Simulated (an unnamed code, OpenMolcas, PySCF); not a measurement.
# C3H10OSi: results and run times by method

C3H10OSi has 15 atoms, and is taken here as neutral and with spin multiplicity 1. A run at the CCSD(T)/def2-TZVPP level (306 basis functions) took 2.9 s in the unnamed code, on one NVIDIA H100 GPU and 11 threads of an AMD EPYC 7R13 (Zen 3).

Neighbour distances: Si–O 1.66 Å, Si–C 1.86 to 1.87 Å, O–H 0.96 Å, C–H 1.09 Å. The geometry need not be a minimum. Single points, computed with the unnamed code. Hardware for each run: one NVIDIA H100 GPU and 11 threads of an AMD EPYC 7R13 (Zen 3).

| Method | Basis | Energy (hartree) | Correlation energy (hartree) | HOMO–LUMO gap (eV) | Wall time | Notes |
| --- | --- | --- | --- | --- | --- | --- |
| BLYP-D4 | def2-TZVPP (306 functions) | −485.16116 | – | – | 1.4 s |  |
| PBE-D4 | def2-TZVPP (306 functions) | −484.83546 | – | – | 1.4 s |  |
| B97M-V | def2-TZVPP (306 functions) | −485.14552 | – | – | 1.8 s |  |
| r²SCAN-D4 | def2-TZVPP (306 functions) | −485.10070 | – | – | 1.4 s |  |
| B3LYP-D4 | def2-TZVPP (306 functions) | −485.28566 | – | – | 1.4 s |  |
| PBE0-D4 | def2-TZVPP (306 functions) | −484.89123 | – | 8.70 | 1.5 s |  |
| ωB97M-V | def2-TZVPP (306 functions) | −485.11511 | – | – | 1.8 s |  |
| B2PLYP | def2-TZVPP (306 functions) | −484.94855 | – | – | 1.8 s | 9 frozen orbitals |
| MP2 | def2-QZVPP (598 functions) | −484.39086 | −0.96715 | – | 2.3 s | 9 frozen orbitals |
| RPA@PBE | def2-TZVPP (306 functions) | −484.86485 | −1.51270 | – | 2.2 s | 9 frozen orbitals |
| CCSD(T) | def2-TZVPP (306 functions) | −484.39722 | −0.99221 | – | 2.9 s | 9 frozen orbitals |

No ratio to PBE-D4/def2-TZVPP is drawn for the higher levels, because of different settings or a GPU on a shared host.

Another geometry was used too. Neighbour distances: Si–O 1.68 Å, Si–C 1.87 to 1.88 Å, O–H 0.96 Å, C–H 1.10 Å. NMR calculations, run with PySCF 2.14.0 (with in-house routines). Settings: pcSseg-1 (142 functions); density fitting. Hardware for each run: 1 thread of an Arm Neoverse V1.

| Method | Mean C shielding (ppm) | Mean H shielding (ppm) | HOMO–LUMO gap (eV) |
| --- | --- | --- | --- |
| PBE | 178.9 | 31.13 | 6.60 |
| PBE0 | 183.2 | 31.17 | 8.93 |

Neighbour distances: Si–O 1.66 Å, Si–C 1.86 to 1.87 Å, O–H 0.96 Å, C–H 1.09 Å. Single points, run with OpenMolcas 26.06. Settings: 6-31G* (94 functions). Each run used 1 thread of an Intel Xeon Platinum 8259CL (Cascade Lake).

| Method | Energy (hartree) | Correlation energy (hartree) | HOMO–LUMO gap (eV) | Dipole (D) | Notes |
| --- | --- | --- | --- | --- | --- |
| PBE | −484.68584 | – | 7.08 | 1.36 | also forces |
| r²SCAN | −484.95775 | – | 8.06 | 1.42 | also forces |
| HF | −483.27596 | – | 16.51 | 1.56 | also forces |
| PBE0 | −484.75086 | – | 9.58 | 1.43 | also forces |
| B2PLYP | −484.73651 | – | – | – | 9 frozen orbitals |
| MP2 | −483.92753 | −0.65158 | – | – | 9 frozen orbitals |

The CCSD(T)/def2-TZVPP run was launched with `dft run in.yaml --threads 11 --pin off --events-out ev --progress --plain --max-ram 110592MiB --backend cuda --devices 0, --max-vram 75GiB`.

Times are wall-clock times, each measured once on a host shared with other jobs, which makes it rough. The times of the unnamed code are those of a development build of December 2026. Unless noted, its times include a search for a lower state from other starts. The results hold for the settings shown, and need not be converged.
